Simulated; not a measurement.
How long does CCSD(T) take for C3H7GeN?

C3H7GeN (SMILES C=N[C](=C)[GeH3]) has 12 atoms, and is taken here as neutral and with spin multiplicity 1. A run at the CCSD(T)/def2-TZVPP level (270 basis functions) finished in 3.3 min, on 4 threads of an Intel Xeon Platinum 8488C (Sapphire Rapids).

Neighbour distances include: Ge–C 1.97 Å, C–N 1.26 to 1.40 Å, C–C 1.33 Å, Ge–H 1.53 to 1.54 Å. Single points, run with an electronic-structure code. Hardware for each run: 4 threads of an Intel Xeon Platinum 8488C (Sapphire Rapids).

Method     Basis                       Energy (hartree)  Correlation energy (hartree)  HOMO–LUMO gap (eV)  Dipole (D)  Wall time  Notes
PBE-D4     def2-TZVPP (270 functions)  −2249.75334       –                             3.53                0.70        3.1 s      also forces
r²SCAN-D4  def2-TZVPP (270 functions)  −2250.17578       –                             3.98                0.74        3.8 s      also forces
B3LYP-D4   def2-TZVPP (270 functions)  −2250.35781       –                             5.48                0.82        6.0 s      also forces
PBE0-D4    def2-TZVPP (270 functions)  −2249.82038       –                             5.92                –           3.2 s
ωB97X-V    def2-TZVPP (270 functions)  −2250.04244       –                             10.51               –           8.5 s
B2PLYP     def2-TZVPP (270 functions)  −2249.76602       –                             –                   –           8.0 s      13 frozen orbitals
MP2        def2-QZVPP (527 functions)  −2248.80203       −1.25460                      –                   –           21 s       13 frozen orbitals
CCSD(T)    def2-TZVPP (270 functions)  −2248.52454       −1.02681                      –                   –           3.3 min    13 frozen orbitals

At the same numerical settings on the same kind of machine, r²SCAN-D4/def2-TZVPP took about 1.2 times as long as PBE-D4/def2-TZVPP, and B3LYP-D4/def2-TZVPP about 2.0 times. No ratio to PBE-D4/def2-TZVPP is drawn for the other higher levels, since the runs differ in settings.

The CCSD(T)/def2-TZVPP run was launched with:
    dft run in.yaml --threads 4 --pin off --events-out ev --progress --plain --max-ram 10444MiB

Times are wall-clock times, each measured once on a shared host, where other jobs can slow it. The times of the program are those of a development build of December 2026. Unless noted, its times include a search for a lower state from other starts. Results belong to these settings; their convergence is not shown here.
